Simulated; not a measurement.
What PBE and CCSD(T) cost for BSi2H4F

BSi2H4F has 8 atoms, and is taken here as neutral and with spin multiplicity 1. A run at the CCSD(T)/def2-TZVPP level (202 basis functions) needed 57 s, on 2 threads of an Arm Neoverse V2. Every run below took under a minute.

Neighbour distances: Si–F 1.59 Å, B–Si 1.86 Å, Si–H 1.48 to 1.49 Å, B–H 1.19 Å. Single points, run with an electronic-structure code. Settings: def2-TZVPP (202 functions). Each one ran with 2 threads of an Arm Neoverse V2.

Method     Energy (hartree)  Correlation energy (hartree)  HOMO–LUMO gap (eV)  Wall time  Notes
PBE-D4     −705.71008        –                             –                   2.2 s
r²SCAN-D4  −706.03035        –                             –                   4.3 s
B3LYP-D4   −706.20032        –                             –                   2.9 s
PBE0-D4    −705.76754        –                             4.09                3.1 s
ωB97M-V    −706.05133        –                             –                   10 s
CCSD(T)    −705.02297        −0.66174                      –                   57 s       12 frozen orbitals

At the same numerical settings on the same kind of machine, r²SCAN-D4 took about 1.9 times as long as PBE-D4, ωB97M-V about 4.5 times and CCSD(T) about 26 times.

The CCSD(T) run was launched with:
    dft run in.yaml --threads 2 --pin off --events-out ev --progress --plain --max-ram 4352MiB

Times are wall-clock times, each measured once on a host shared with other jobs, which makes it rough. The program was a development build of December 2026, and later builds may differ in speed. Unless noted, its times include a search for a lower state from other starts. Results belong to these settings; their convergence is not shown here.
